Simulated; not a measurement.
# What PBE and r²SCAN cost for MgCuSn

The system is a crystal of composition MgCuSn. A relaxation of cell and atoms at the r²SCAN level (3 atoms, 14×14×14 k mesh) needed 2.2 min, on 1 thread of an Arm Neoverse V1. Every run below took under five minutes.

Starting cell: 3 atoms, space group F-43m, edges of 4.371 Å, angles of 60°, 19.69 Å³ per atom. Relaxations of cell and atoms, computed with an electronic-structure code. Settings: a 14×14×14 k mesh; no spin polarisation.

| Method | Basis | Relaxed volume (Å³/atom) | Gap (eV) | Wall time | Hardware |
| --- | --- | --- | --- | --- | --- |
| PBE | PAW, 420 eV | 20.31 | none | 64 s | 1 thread, Arm Neoverse V2 |
| r²SCAN | PAW, 500 eV | 19.64 | none | 2.2 min | 1 thread, Arm Neoverse V1 |

No cost ratio is given, since the runs differ in hardware and settings.

The r²SCAN run was launched with `dft run input.yaml --threads 1 --pin off --max-ram 2560MiB --backend cpu --events-out ev --progress --plain --runs-dir out`.

Times are wall-clock times, each measured once on a shared host, where other jobs can slow it. The times of the program are those of a development build of December 2026. Results belong to these settings; their convergence is not shown here.
